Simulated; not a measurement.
# The cost of calculations on GaB2SiH4Cl

GaB2SiH4Cl has 9 atoms, and is taken here as neutral and with spin multiplicity 1. A run at the r²SCAN-D4/def2-SVP level (116 basis functions) finished in 2.8 s, on 2 threads of an Intel Xeon Platinum 8259CL (Cascade Lake). Every run below took under ten seconds.

Neighbour distances include: Ga–Si 2.70 Å, B–Cl 1.72 Å, B–Si 1.94 Å, B–B 1.68 Å. Single points, computed with an electronic-structure code. Each run used 2 threads of an Intel Xeon Platinum 8259CL (Cascade Lake).
- r²SCAN-D4 (def2-SVP, 116 functions; no search from other starts): 2.8 s; energy −2725.98824 hartree, HOMO–LUMO gap 1.81 eV
- HF (STO-3G, 50 functions): 2.8 s; energy −2691.99734 hartree

No ratio is drawn from the two times, since the runs differ in settings.

The r²SCAN-D4/def2-SVP run was launched with `dft run input.yaml --threads 2 --pin off --max-ram 4350MiB --events-out events.jsonl --progress --plain --runs-dir runs`.

Each time is the wall time of a single run on a shared host, where other jobs can slow it. The times of the program are those of a development build of December 2026. Unless noted, its times include a search for a lower state from other starts. The results hold for the settings shown, and need not be converged.
